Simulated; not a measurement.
# What PBE and CCSD(T) cost for BSi2NH8O

BSi2NH8O (SMILES OBN([SiH3])[SiH3]) has 13 atoms, and is taken here as neutral and with spin multiplicity 1. A run at the CCSD(T)/def2-TZVPP level (289 basis functions) finished in 4.4 min, on 4 threads of an Arm Neoverse V1. Every run below took under five minutes.

Neighbour distances include: Si–N 1.74 to 1.75 Å, B–O 1.37 Å, B–N 1.42 Å, Si–H 1.48 to 1.49 Å. Single points, run with an electronic-structure code. Hardware for each run: 4 threads of an Arm Neoverse V1.

| Method | Basis | Energy (hartree) | Correlation energy (hartree) | HOMO–LUMO gap (eV) | Dipole (D) | Wall time | Notes |
| --- | --- | --- | --- | --- | --- | --- | --- |
| PBE-D4 | def2-TZVPP (289 functions) | −738.33325 | – | 6.01 | 1.30 | 3.6 s | also forces |
| r²SCAN-D4 | def2-TZVPP (289 functions) | −738.69423 | – | 6.71 | 1.35 | 7.0 s | also forces |
| PBE0-D4 | def2-TZVPP (289 functions) | −738.40854 | – | 8.16 | – | 4.3 s |  |
| ωB97M-V | def2-TZVPP (289 functions) | −738.72305 | – | 12.02 | 1.36 | 17 s | also forces |
| ωB97X-V | def2-TZVPP (289 functions) | −738.69566 | – | 12.49 | – | 11 s |  |
| B2PLYP | def2-TZVPP (289 functions) | −738.47223 | – | – | – | 8.0 s | 13 frozen orbitals |
| MP2 | def2-QZVPP (551 functions) | −737.63735 | −0.86126 | – | – | 38 s | 13 frozen orbitals |
| CCSD(T) | def2-TZVPP (289 functions) | −737.63703 | −0.88735 | – | – | 4.4 min | 13 frozen orbitals |

With matching settings and hardware, r²SCAN-D4/def2-TZVPP took about 1.9 times as long as PBE-D4/def2-TZVPP, and ωB97M-V/def2-TZVPP about 4.6 times. No ratio to PBE-D4/def2-TZVPP is drawn for the other higher levels, since the runs differ in settings.

The CCSD(T)/def2-TZVPP run was launched with `dft run in.yaml --threads 4 --pin off --events-out ev --progress --plain --max-ram 10444MiB`.

Times are wall-clock times, each measured once on a host shared with other jobs, which makes it rough. The program was a development build of December 2026, and later builds may differ in speed. Unless noted, its times include a search for a lower state from other starts. The results hold for the settings shown, and need not be converged.
